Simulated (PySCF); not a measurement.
# The cost of calculations on C7H7ClO

C7H7ClO (SMILES C#CC1C(Cl)CC2OC21) has 16 atoms, and is taken here as neutral and with spin multiplicity 1. An NMR calculation at the PBE0/pcSseg-1 level (195 basis functions) needed 24 s in PySCF, on 1 thread of an Arm Neoverse V2. Every run below took under a minute.

Neighbour distances: C–Cl 1.79 Å, C–O 1.39 to 1.40 Å, C–C 1.20 to 1.55 Å, C–H 1.05 to 1.10 Å. NMR calculations with field gradients, run with PySCF 2.14.0 (with in-house routines). Settings: density fitting. Each one ran with 1 thread of an Arm Neoverse V2.

| Method | Basis | Mean C shielding (ppm) | Mean H shielding (ppm) | HOMO–LUMO gap (eV) | Wall time |
| --- | --- | --- | --- | --- | --- |
| PBE0 | pcSseg-1 (195 functions) | 126.3 | 28.90 | 8.15 | 24 s |
| mPW1PW91 | IGLO-II (253 functions) | 128.0 | 29.35 | 8.10 | 33 s |

No cost ratio is given, since the runs differ in settings.

Times are wall-clock times, each measured once on a host shared with other jobs, which makes it rough. The results hold for the settings shown, and need not be converged.
